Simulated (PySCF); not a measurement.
# How long does ωB97X take for GaHF3?

GaHF3 (SMILES [F][GaH-]([F])[F]) has 5 atoms, and is taken here with a charge of −1 and with spin multiplicity 1. A run at the ωB97X-D3(BJ)/ma-def2-TZVP level (163 basis functions) took 5.1 s in PySCF, on 1 thread of an Intel Xeon Platinum 8375C (Ice Lake). Every run below took under ten seconds.

Neighbour distances: Ga–F 1.82 Å, Ga–H 1.58 Å. Single points, run with PySCF 2.14.0 (with in-house routines). Settings: density fitting. Each run used 1 thread of an Intel Xeon Platinum 8375C (Ice Lake).
- PBE (cc-pVTZ, 147 functions; continuum solvent, ethanol): 3.2 s; energy −2224.86152 hartree, HOMO–LUMO gap 6.98 eV
- ωB97X-D3(BJ) (ma-def2-TZVP, 163 functions; continuum solvent, dichloromethane): 5.1 s; energy −2225.40846 hartree, HOMO–LUMO gap 12.27 eV

No ratio is drawn from the two times, since the runs differ in settings.

Times are wall-clock times, each measured once on a host shared with other jobs, which makes it rough. Results belong to these settings; their convergence is not shown here.
